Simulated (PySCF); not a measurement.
# What mPW1PW91 and PBE0 cost for C9H13N

C9H13N (SMILES CC(C)(C)c1ccncc1) has 23 atoms, and is taken here as neutral and with spin multiplicity 1. A run at the PBE0/def2-SVP level (205 basis functions) took 19 s in PySCF, on 1 thread of an Arm Neoverse V1. Every run below took under five minutes.

Neighbour distances: C–N 1.32 Å, C–C 1.38 to 1.54 Å, C–H 1.08 to 1.09 Å. NMR calculation with field gradients and fields on a grid, run with PySCF 2.14.0 (with in-house routines). Settings: pcSseg-1 (235 functions); density fitting; continuum solvent, chloroform. mPW1PW91 took 63 s on 1 thread of an Arm Neoverse V1. Result: mean C shielding 89.9 ppm, mean H shielding 28.26 ppm, HOMO–LUMO gap 6.84 eV.

The geometry is the same as above. Single point, computed with PySCF 2.14.0 (with in-house routines). Settings: def2-SVP (205 functions); density fitting; continuum solvent, chloroform. PBE0 took 19 s on 1 thread of an Arm Neoverse V1. Result: energy −404.76638 hartree, HOMO–LUMO gap 6.76 eV, dipole 3.44 D.

Times are wall-clock times, each measured once on a shared host, where other jobs can slow it. The results hold for the settings shown, and need not be converged.
